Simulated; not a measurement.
# Cs2GaCl6: results and run times by method

The system is a crystal of composition Cs2GaCl6. A run at the r²SCAN level (9 atoms, 6×6×6 k mesh) needed 3.2 min, on 1 thread of an Intel Xeon 6975P-C (Granite Rapids). Every run below took under five minutes.

Cell: 9 atoms, space group P-3m1, edges of 7.270, 7.270 and 6.379 Å, angles of 90°, 90° and 120°, 32.45 Å³ per atom. Single points with forces, stress, bands on a path, DOS, Bader charges and populations, run with an electronic-structure code. Settings: a 6×6×6 k mesh; no spin polarisation. Each one ran with 1 thread of an Intel Xeon 6975P-C (Granite Rapids).

| Method | Basis | Gap (eV) | Pressure (GPa) | Largest force (eV/Å) | Wall time |
| --- | --- | --- | --- | --- | --- |
| PBE | PAW, 420 eV | none | 0.0 | 0.002 | 2.1 min |
| r²SCAN | PAW, 500 eV | none | −1.2 | 0.158 | 3.2 min |

No cost ratio is given, since the runs differ in settings.

The r²SCAN run was launched with `dft run input.yaml --threads 1 --pin off --max-ram 2560MiB --backend cpu --events-out ev --progress --plain --runs-dir out`.

Times are wall-clock times, each measured once on a host shared with other jobs, which makes it rough. The times of the program are those of a development build of December 2026. The results hold for the settings shown, and need not be converged.
